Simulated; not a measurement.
# What PBE and G₀W₀@PBE cost for SnS

The system is a crystal of composition SnS. A run at the G₀W₀@PBE level (4 atoms, 6×6×2 k mesh) needed 16 min, on 2 threads of an Arm Neoverse V1.

Cell: 4 atoms, space group P6_3mc, edges of 4.901, 4.901 and 5.945 Å, angles of 90°, 90° and 120°, 30.91 Å³ per atom. Single points, run with an electronic-structure code. Settings: no spin polarisation.

| Method | Basis | k mesh | Gap (eV) | Pressure (GPa) | Largest force (eV/Å) | Wall time | Hardware | Notes |
| --- | --- | --- | --- | --- | --- | --- | --- | --- |
| LDA | PAW, 420 eV | 6×6×4 | 1.02 | −2.5 | 0.023 | 3.0 s | 2 threads, Arm Neoverse V2 | also forces, stress and bands on a path |
| PBE | PAW, 420 eV | 6×6×4 | 1.09 | 0.9 | 0.113 | 4.2 s | 2 threads, Arm Neoverse V1 | also forces, stress and bands on a path |
| r²SCAN | PAW, 500 eV | 6×6×4 | 1.15 | 0.0 | 0.000 | 8.0 s | 2 threads, Arm Neoverse V2 | also forces, stress and bands on a path |
| HSE06 | PAW, 420 eV | 6×6×4 | 1.48 | 0.1 | 0.003 | 3.2 min | 2 threads, Arm Neoverse V2 | also forces, stress and bands on a path |
| PBE0 | PAW, 420 eV | 6×6×4 | 2.08 | 0.1 | 0.015 | 3.3 min | 2 threads, Arm Neoverse V2 | also forces, stress and bands on a path |
| G₀W₀@PBE | PAW, 420 eV | 6×6×2 | 1.30 | – | – | 16 min | 2 threads, Arm Neoverse V1 | 465 empty bands; screening to 140 eV; contour deformation |

With matching settings and hardware, PBE0 took about 64 times as long as LDA. No ratio to LDA is drawn for r²SCAN or G₀W₀@PBE, since the runs differ in hardware or settings. The gap is 0.39 eV wider with HSE06 than with PBE. The 1.30 eV of G₀W₀@PBE is a quasiparticle gap; its starting point has 1.07 eV.

Starting cell: 4 atoms, space group P6_3mc, edges of 4.927, 4.927 and 5.977 Å, angles of 90°, 90° and 120°, 31.41 Å³ per atom. Relaxations of cell and atoms, computed with an electronic-structure code. Settings: a 6×6×4 k mesh; no spin polarisation. Each run used 2 threads of an Arm Neoverse V2.

| Method | Basis | Relaxed volume (Å³/atom) | Gap (eV) | Wall time | Notes |
| --- | --- | --- | --- | --- | --- |
| PBEsol | PAW, 420 eV | 29.55 | 0.66 | 15 s | also fields on a grid |
| r²SCAN | PAW, 500 eV | 30.91 | 1.15 | 31 s |  |

No cost ratio is given, since the runs differ in settings.

The G₀W₀@PBE run was launched with `dft run input.yaml --threads 2 --pin off --max-ram 3686MiB --backend cpu --events-out ev --progress --plain --runs-dir out`.

Times are wall-clock times, each measured once on a shared host, where other jobs can slow it. The program was a development build of December 2026, and later builds may differ in speed. Gaps are read on the k mesh, which can miss the band edges. Results belong to these settings; their convergence is not shown here.
